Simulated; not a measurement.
# How long does HSE06 take for KCl?

The system is a periodic cell of composition KCl. A run at the HSE06 level (128 atoms, 1×1×1 k mesh) needed 2.8 min, on one NVIDIA GB300 GPU and 8 threads of an Arm Neoverse V2.

Cell: 128 atoms, space group Fm-3m, edges of 17.660 Å, angles of 60°, 30.42 Å³ per atom. Single points with forces, populations and analysis of states, run with an electronic-structure code. Settings: a 1×1×1 k mesh; no spin polarisation. Each one ran with one NVIDIA GB300 GPU and 8 threads of an Arm Neoverse V2.

| Method | Basis | Gap (eV) | Wall time |
| --- | --- | --- | --- |
| r²SCAN | PAW, 500 eV | 5.91 | 23 s |
| HSE06 | PAW, 420 eV | 6.59 | 2.8 min |

No ratio is drawn from the two times, since the runs differ in settings.

Times are wall-clock times, each measured once on a host shared with other jobs, which makes it rough. Other jobs may have used the GPU too. The program was a development build of December 2026, and later builds may differ in speed. Gaps are read on the k mesh, which can miss the band edges. Results belong to these settings; their convergence is not shown here.
